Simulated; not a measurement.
# How long does CCSD(T) take for NHSeO?

NHSeO (SMILES N=[Se]=O) has 4 atoms, and is taken here as neutral and with spin multiplicity 1. A run at the CCSD(T)/def2-TZVPP level (124 basis functions) finished in 36 s, on 1 thread of an AMD EPYC (Zen 3). Every run below took under a minute.

Neighbour distances: Se–O 1.65 Å, N–Se 1.71 Å, N–H 1.04 Å. Single points, computed with an electronic-structure code. Hardware for each run: 1 thread of an AMD EPYC (Zen 3).
- PBE0 (def2-TZVPD, 143 functions; also forces): 5.4 s; energy −2531.68528 hartree, HOMO–LUMO gap 4.92 eV, dipole 1.28 D
- CCSD(T) (def2-TZVPP, 124 functions; 11 frozen orbitals): 36 s; energy −2530.45292 hartree, correlation energy −0.77715 hartree

No ratio is drawn from the two times, since the runs differ in settings.

Another geometry was used too. Neighbour distances: Se–O 1.58 Å, N–Se 1.66 Å, N–H 1.01 Å. Single point, computed with an electronic-structure code. Settings: def2-SVP (65 functions); no search from other starts. r²SCAN-D4 took 1.7 s on 1 thread of an AMD EPYC (Zen 3). Result: energy −2531.56835 hartree.

The CCSD(T)/def2-TZVPP run was launched with `dft run input.yaml --threads 1 --pin off --max-ram 2610MiB --events-out events.jsonl --progress --plain --runs-dir runs`.

Each time is the wall time of a single run on a host shared with other jobs, which makes it rough. The times of the program are those of a development build of December 2026. Unless noted, its times include a search for a lower state from other starts. The results hold for the settings shown, and need not be converged.
